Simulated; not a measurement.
# Timings for Li2H: PBE, CCSD(T) and more

Li2H has 3 atoms, and is taken here as neutral and with spin multiplicity 2. A run at the CCSD(T)/def2-TZVPD level (43 basis functions) finished in 0.25 s, on 4 threads of an Intel Xeon 6975P-C (Granite Rapids), building on an earlier run. Every run below took under ten seconds.

Neighbour distances: Li–Li 2.60 Å, Li–H 1.70 Å. Single points, computed with an electronic-structure code. Settings: unrestricted; started from an earlier run. Each one ran with 4 threads of an Intel Xeon 6975P-C (Granite Rapids).

| Method | Basis | Energy (hartree) | Correlation energy (hartree) | Dipole (D) | Wall time | Notes |
| --- | --- | --- | --- | --- | --- | --- |
| LDA | def2-TZVP (34 functions) | −15.30276 | – | – | 0.10 s | no search from other starts |
| PBE-D4 | def2-TZVP (34 functions) | −15.54834 | – | 1.25 | 0.15 s | no search from other starts; also forces |
| B97M-V | def2-TZVP (34 functions) | −15.65100 | – | – | 0.45 s | no search from other starts |
| r²SCAN-D4 | def2-TZVP (34 functions) | −15.58562 | – | – | 0.35 s | no search from other starts |
| CAM-B3LYP-D4 | def2-TZVP (34 functions) | −15.57212 | – | – | 0.20 s | no search from other starts |
| PBE0-D4 | def2-TZVP (34 functions) | −15.55799 | – | – | 0.20 s |  |
| ωB97X-V | def2-TZVP (34 functions) | −15.58326 | – | – | 0.45 s | no search from other starts |
| PBE-QIDH | def2-TZVP (34 functions) | −15.55975 | – | – | 0.15 s | no frozen orbitals; no search from other starts |
| MP2 | def2-TZVP (34 functions) | −15.53382 | −0.08451 | – | 0.10 s | no frozen orbitals; no search from other starts |
| RPA@PBE | def2-TZVP (34 functions) | −15.64719 | −0.20452 | – | 0.20 s | no frozen orbitals; no search from other starts |
| CCSD(T) | def2-TZVPD (43 functions) | −15.55663 | −0.10442 | – | 0.25 s | no frozen orbitals; no search from other starts |

No ratio to PBE-D4/def2-TZVP is drawn for the higher levels, since the runs differ in settings.

The CCSD(T)/def2-TZVPD run was launched with `dft run in.yaml --threads 4 --pin off --events-out ev --progress --plain --max-ram 3916MiB`.

Times are wall-clock times, each measured once on a shared host, where other jobs can slow it. The program was a development build of December 2026, and later builds may differ in speed. Unless noted, its times include a search for a lower state from other starts. Results belong to these settings; their convergence is not shown here.
